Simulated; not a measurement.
Timings for Si3H6Cl: PBE0, CCSD(T) and more

Si3H6Cl (SMILES [SiH2]1[SiH2][Cl+][SiH2]1) has 10 atoms, and is taken here with a charge of +1 and with spin multiplicity 1. A run at the CCSD(T)/def2-SVP level (102 basis functions) took 4.8 s, on 2 threads of an Intel Xeon Platinum 8375C (Ice Lake).

Neighbour distances: Si–Cl 2.28 Å, Si–Si 2.36 Å, Si–H 1.48 to 1.49 Å. Single points, computed with an electronic-structure code. Each one ran with 2 threads of an Intel Xeon Platinum 8375C (Ice Lake).

Method   Basis                       Energy (hartree)  Correlation energy (hartree)  HOMO–LUMO gap (eV)  Wall time  Notes
PBE0     def2-TZVPD (229 functions)  −1331.56455       –                             6.43                10 s       also forces
MP2      def2-TZVPP (252 functions)  −1330.15320       −0.53657                      –                   7.5 s      20 frozen orbitals
CCSD(T)  def2-SVP (102 functions)    −1329.63994       −0.49382                      –                   4.8 s      20 frozen orbitals

No ratio to PBE0/def2-TZVPD is drawn for MP2/def2-TZVPP or CCSD(T)/def2-SVP, since the runs differ in settings.

The CCSD(T)/def2-SVP run was launched with:
    dft run input.yaml --threads 2 --pin off --max-ram 4350MiB --events-out events.jsonl --progress --plain --runs-dir runs

Each time is the wall time of a single run on a host shared with other jobs, which makes it rough. The times of the program are those of a development build of December 2026. Unless noted, its times include a search for a lower state from other starts. The results hold for the settings shown, and need not be converged.
